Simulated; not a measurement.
# What PBE and RPA@PBE cost for W4

W4 has 4 atoms, and is taken here with a charge of −1 and with spin multiplicity 4, which need not be its ground state. A run at the RPA@PBE/def2-TZVPD level (172 basis functions) took 14 s, on 4 threads of an Arm Neoverse V1, building on an earlier run.

Neighbour distances: W–W 2.35 to 3.88 Å. Single points, computed with an electronic-structure code. Settings: def2-TZVPD (172 functions); unrestricted; no search from other starts; core potential; started from an earlier run. Each one ran with 4 threads of an Arm Neoverse V1.

| Method | Energy (hartree) | Correlation energy (hartree) | Wall time | Notes |
| --- | --- | --- | --- | --- |
| BLYP-D4 | −268.25091 | – | 8.0 s |  |
| PBE-D4 | −268.47132 | – | 9.0 s |  |
| B97M-V | −268.19246 | – | 30 s |  |
| r²SCAN-D4 | −268.39537 | – | 41 s |  |
| BHLYP-D4 | −267.63590 | – | 24 s |  |
| PBE0-D4 | −268.19570 | – | 22 s |  |
| ωB97X-V | −267.96574 | – | 87 s |  |
| PBE-QIDH | −267.67163 | – | 19 s | no frozen orbitals |
| MP2 | −266.83773 | −1.49899 | 6.0 s | no frozen orbitals |
| RPA@PBE | −267.34074 | −2.24701 | 14 s | no frozen orbitals |

No ratio to PBE-D4 is drawn for the higher levels, because of a start from an earlier run. The highest filled level lies above zero in at least one run, where the extra charge is then held only by the finite basis. ⟨S²⟩ of the unrestricted determinant reaches 8.37, against 3.75 for a pure spin state.

The RPA@PBE run was launched with `dft run in.yaml --threads 4 --pin off --events-out ev --progress --plain --max-ram 3916MiB`.

Each time is the wall time of a single run on a shared host, where other jobs can slow it. The program was a development build of December 2026, and later builds may differ in speed. The results hold for the settings shown, and need not be converged.
